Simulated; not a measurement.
# How long does r²SCAN take for Sc2Zr6O15?

The system is a periodic cell of composition Sc2Zr6O15. A relaxation of cell and atoms at the r²SCAN level (23 atoms, 2×4×4 k mesh) needed 96 s, on 8 threads of an Intel Xeon Platinum 8488C (Sapphire Rapids). Every run below took under five minutes.

Starting cell: 23 atoms, space group Cmm2, edges of 10.125, 5.062 and 5.062 Å, angles of 90°, 11.28 Å³ per atom. Relaxations of cell and atoms, run with an electronic-structure code. Settings: a 2×4×4 k mesh; no spin polarisation.

| Method | Basis | Relaxed volume (Å³/atom) | Gap (eV) | Wall time | Hardware |
| --- | --- | --- | --- | --- | --- |
| PBE | PAW (an earlier set), 420 eV | 11.84 | 3.26 | 30 s | 8 threads, Intel Xeon 6975P-C (Granite Rapids) |
| PBEsol | PAW (an earlier set), 420 eV | 11.41 | 3.14 | 26 s | 8 threads, Intel Xeon 6975P-C (Granite Rapids) |
| r²SCAN | PAW (an earlier set), 500 eV | 11.62 | 3.64 | 96 s | 8 threads, Intel Xeon Platinum 8488C (Sapphire Rapids) |

No ratio to PBE is drawn for r²SCAN, since the runs differ in hardware and settings.

The r²SCAN run was launched with `dft run input.yaml --threads 8 --pin off --max-ram 24576MiB --backend cpu --events-out ev --progress --plain --runs-dir out`.

Each time is the wall time of a single run on a host shared with other jobs, which makes it rough. The program was a development build of December 2026, and later builds may differ in speed. Gaps are read on the k mesh, which can miss the band edges. Results belong to these settings; their convergence is not shown here.
